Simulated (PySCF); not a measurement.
# How long does CCSD(T) take for C3H7O2?

C3H7O2 has 12 atoms, and is taken here with a charge of +1 and with spin multiplicity 1. A run at the CCSD(T)/def2-TZVP level (197 basis functions) finished in 8.7 min in PySCF, on 2 threads of an Intel Xeon Platinum 8488C (Sapphire Rapids).

Neighbour distances: C–O 1.27 to 1.46 Å, C–C 1.47 Å, O–H 0.98 Å, C–H 1.08 to 1.09 Å. Single points, computed with PySCF 2.14.0. Settings: density fitting. Each run used 2 threads of an Intel Xeon Platinum 8488C (Sapphire Rapids).

| Method | Basis | Energy (hartree) | Correlation energy (hartree) | HOMO–LUMO gap (eV) | Wall time | Notes |
| --- | --- | --- | --- | --- | --- | --- |
| PBE-D4 | def2-TZVPP (253 functions) | −268.51403 | – | 6.14 | 20 s |  |
| SVWN5 | def2-TZVPP (253 functions) | −266.65324 | – | 6.03 | 14 s |  |
| r²SCAN-D4 | def2-TZVPP (253 functions) | −268.68256 | – | 6.73 | 35 s |  |
| B3LYP-D4 | def2-TZVPP (253 functions) | −268.84117 | – | 8.28 | 14 s |  |
| PBE0-D4 | def2-TZVPP (253 functions) | −268.52725 | – | 8.79 | 14 s |  |
| ωB97M-V | def2-TZVPP (253 functions) | −268.71845 | – | 13.52 | 86 s |  |
| PBE-QIDH | def2-TZVPP (253 functions) | −268.48161 | – | – | 15 s | 5 frozen orbitals |
| MP2 | def2-TZVPP (253 functions) | −268.23542 | −0.95420 | – | 3.3 s | 5 frozen orbitals |
| CCSD(T) | def2-TZVP (197 functions) | −268.28842 | −1.01081 | – | 8.7 min | 5 frozen orbitals |

With matching settings and hardware, ωB97M-V/def2-TZVPP took about 4.4 times as long as PBE-D4/def2-TZVPP, PBE-QIDH/def2-TZVPP about 0.78 times and MP2/def2-TZVPP about 0.17 times. A ratio under one can come from fewer iterations or a quieter host. No ratio to PBE-D4/def2-TZVPP is drawn for CCSD(T)/def2-TZVP, since the runs differ in settings.

The CCSD(T)/def2-TZVP run was launched with `python input.py`.

Times are wall-clock times, each measured once on a host shared with other jobs, which makes it rough. The results hold for the settings shown, and need not be converged.
